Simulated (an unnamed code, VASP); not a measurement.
# CaSnTe3: results and run times by method

The system is a crystal of composition CaSnTe3. A relaxation of cell and atoms at the r²SCAN+rVV10 level (10 atoms, 6×6×4 k mesh) needed 2.0 min in the unnamed code, on 4 threads of an Arm Neoverse V1.

Starting cell: 10 atoms, space group P6_3/mmc, edges of 7.921, 7.921 and 5.840 Å, angles of 90°, 90° and 120°, 31.74 Å³ per atom. Relaxation of cell and atoms, run with the unnamed code. Settings: plane waves to 500 eV with PAW; a 6×6×4 k mesh; no spin polarisation. r²SCAN+rVV10 took 2.0 min on 4 threads of an Arm Neoverse V1. Result: relaxed volume 32.51 Å³/atom, no gap.

The cell is the same as at the start above. Single point with forces and stress, run with VASP 6.6.1. Settings: plane waves to 500 eV with PAW (Ca_sv, Sn_d, Te); a 6×6×6 k mesh; no spin polarisation; PBEsol. Result: no gap, pressure 0.0 GPa.

The r²SCAN+rVV10 run was launched with `dft run input.yaml --threads 4 --pin off --max-ram 4608MiB --backend cpu --events-out ev --progress --plain --runs-dir out`.

Each time is the wall time of a single run on a shared host, where other jobs can slow it. The times of the unnamed code are those of a development build of December 2026. Results belong to these settings; their convergence is not shown here.
